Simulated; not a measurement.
# How long does r²SCAN take for COSe2?

COSe2 (SMILES [Se]=C1O[Se]1) has 4 atoms, and is taken here as neutral and with spin multiplicity 1. A run at the r²SCAN-D4/def2-SVP level (92 basis functions) finished in 1.8 s, on 2 threads of an Arm Neoverse V1.

Neighbour distances: Se–O 1.97 Å, C–Se 1.70 to 1.95 Å, C–O 1.27 Å. Single points, run with an electronic-structure code. Hardware for each run: 2 threads of an Arm Neoverse V1.

| Method | Basis | Energy (hartree) | Wall time | Notes |
| --- | --- | --- | --- | --- |
| r²SCAN-D4 | def2-SVP (92 functions) | −4915.61987 | 1.8 s | no search from other starts |
| HF | STO-3G (46 functions) | −4858.26183 | 0.30 s |  |

No cost ratio is given, since the runs differ in settings.

The r²SCAN-D4/def2-SVP run was launched with `dft run input.yaml --threads 2 --pin off --max-ram 4350MiB --events-out events.jsonl --progress --plain --runs-dir runs`.

Each time is the wall time of a single run on a shared host, where other jobs can slow it. The times of the program are those of a development build of December 2026. Unless noted, its times include a search for a lower state from other starts. The results hold for the settings shown, and need not be converged.
